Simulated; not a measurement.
# CH6AlNO2Si at 8 levels of theory: results, times and hardware

CH6AlNO2Si (SMILES [OH][Al]1[NH]CO[SiH2]1) has 12 atoms, and is taken here as neutral and with spin multiplicity 1. A run at the CCSD(T)/def2-TZVPP level (292 basis functions) needed 4.2 min, on 4 threads of an Arm Neoverse V2.

Neighbour distances include: Al–Si 2.39 Å, Si–O 1.67 Å, Al–O 1.69 Å, Al–N 1.78 Å. Single points, run with an electronic-structure code. Each one ran with 4 threads of an Arm Neoverse V2.

| Method | Basis | Energy (hartree) | Correlation energy (hartree) | HOMO–LUMO gap (eV) | Dipole (D) | Wall time | Notes |
| --- | --- | --- | --- | --- | --- | --- | --- |
| PBE-D4 | def2-TZVPP (292 functions) | −778.51653 | – | 4.31 | 2.99 | 2.6 s | also forces |
| r²SCAN-D4 | def2-TZVPP (292 functions) | −778.89620 | – | 4.75 | 3.07 | 5.5 s | also forces |
| PBE0-D4 | def2-TZVPP (292 functions) | −778.57345 | – | 6.34 | – | 3.3 s |  |
| ωB97M-V | def2-TZVPP (292 functions) | −778.95427 | – | 10.32 | 3.05 | 13 s | also forces |
| ωB97X-V | def2-TZVPP (292 functions) | −778.90852 | – | 10.66 | – | 9.0 s |  |
| B2PLYP | def2-TZVPP (292 functions) | −778.66345 | – | – | – | 6.5 s | 14 frozen orbitals |
| MP2 | def2-QZVPP (548 functions) | −777.77420 | −1.12007 | – | – | 25 s | 14 frozen orbitals |
| CCSD(T) | def2-TZVPP (292 functions) | −777.74464 | −1.11870 | – | – | 4.2 min | 14 frozen orbitals |

On like hardware and at like settings, r²SCAN-D4/def2-TZVPP took about 2.1 times as long as PBE-D4/def2-TZVPP, and ωB97M-V/def2-TZVPP about 4.9 times. No ratio to PBE-D4/def2-TZVPP is drawn for the other higher levels, since the runs differ in settings.

The CCSD(T)/def2-TZVPP run was launched with `dft run in.yaml --threads 4 --pin off --events-out ev --progress --plain --max-ram 10444MiB`.

Each time is the wall time of a single run on a host shared with other jobs, which makes it rough. The times of the program are those of a development build of December 2026. Unless noted, its times include a search for a lower state from other starts. Results belong to these settings; their convergence is not shown here.
